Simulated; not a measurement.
The cost of calculations on C2H6GeOSi

C2H6GeOSi (SMILES C#C[O][GeH2][SiH3]) has 11 atoms, and is taken here as neutral and with spin multiplicity 1. A run at the CCSD(T)/def2-TZVPP level (267 basis functions) finished in 5.3 min, on 4 threads of an Arm Neoverse V1. Every run below took under ten minutes.

Neighbour distances include: Ge–Si 2.39 Å, Ge–O 1.84 Å, C–O 1.28 Å, C–C 1.20 Å. Single points, computed with an electronic-structure code. Each one ran with 4 threads of an Arm Neoverse V1.

Method     Basis                       Energy (hartree)  Correlation energy (hartree)  HOMO–LUMO gap (eV)  Dipole (D)  Wall time  Notes
PBE-D4     def2-TZVPP (267 functions)  −2520.89130       –                             3.88                2.54        3.2 s      also forces
r²SCAN-D4  def2-TZVPP (267 functions)  −2521.41620       –                             4.34                2.62        7.0 s      also forces
B3LYP-D4   def2-TZVPP (267 functions)  −2521.62575       –                             5.59                2.62        7.5 s      also forces
PBE0-D4    def2-TZVPP (267 functions)  −2520.97840       –                             6.02                –           4.6 s
ωB97X-V    def2-TZVPP (267 functions)  −2521.25028       –                             10.47               –           12 s
B2PLYP     def2-TZVPP (267 functions)  −2520.92778       –                             –                   –           8.5 s      17 frozen orbitals
MP2        def2-QZVPP (510 functions)  −2519.68218       −1.22915                      –                   –           34 s       17 frozen orbitals
CCSD(T)    def2-TZVPP (267 functions)  −2519.38994       −0.99467                      –                   –           5.3 min    17 frozen orbitals

On like hardware and at like settings, r²SCAN-D4/def2-TZVPP took about 2.2 times as long as PBE-D4/def2-TZVPP, and B3LYP-D4/def2-TZVPP about 2.3 times. No ratio to PBE-D4/def2-TZVPP is drawn for the other higher levels, since the runs differ in settings.

The CCSD(T)/def2-TZVPP run was launched with:
    dft run in.yaml --threads 4 --pin off --events-out ev --progress --plain --max-ram 10444MiB

Times are wall-clock times, each measured once on a host shared with other jobs, which makes it rough. The times of the program are those of a development build of December 2026. Unless noted, its times include a search for a lower state from other starts. Results belong to these settings; their convergence is not shown here.
